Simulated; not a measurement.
# Timings for YCuS3: PBE and r²SCAN

The system is a crystal of composition YCuS3. A run at the r²SCAN level (5 atoms, 6×6×6 k mesh) took 10 s, on 1 thread of an AMD EPYC 9R45 (Zen 5). Every run below took under a minute.

Starting cell: 5 atoms, space group R3m, edges of 4.660 Å, angles of 85°, 20.03 Å³ per atom. Relaxation of cell and atoms, computed with an electronic-structure code. Further output: fields on a grid. Settings: plane waves to 420 eV with PAW; a 6×6×6 k mesh; no spin polarisation. PBE took 34 s on 1 thread of an AMD EPYC 9R45 (Zen 5). Result: relaxed volume 19.99 Å³/atom, no gap.

Another cell: 5 atoms, space group R3m, edges of 4.695 Å, angles of 80.9°, 19.99 Å³ per atom. Single point with forces and stress, computed with an electronic-structure code. Settings: plane waves to 500 eV with PAW; a 6×6×6 k mesh; no spin polarisation. r²SCAN took 10 s on 1 thread of an AMD EPYC 9R45 (Zen 5). Result: no gap, pressure −0.9 GPa, largest force 0.040 eV/Å.

The r²SCAN run was launched with `dft run input.yaml --threads 1 --pin off --max-ram 2560MiB --backend cpu --events-out ev --progress --plain --runs-dir out`.

Times are wall-clock times, each measured once on a host shared with other jobs, which makes it rough. The program was a development build of December 2026, and later builds may differ in speed. The results hold for the settings shown, and need not be converged.
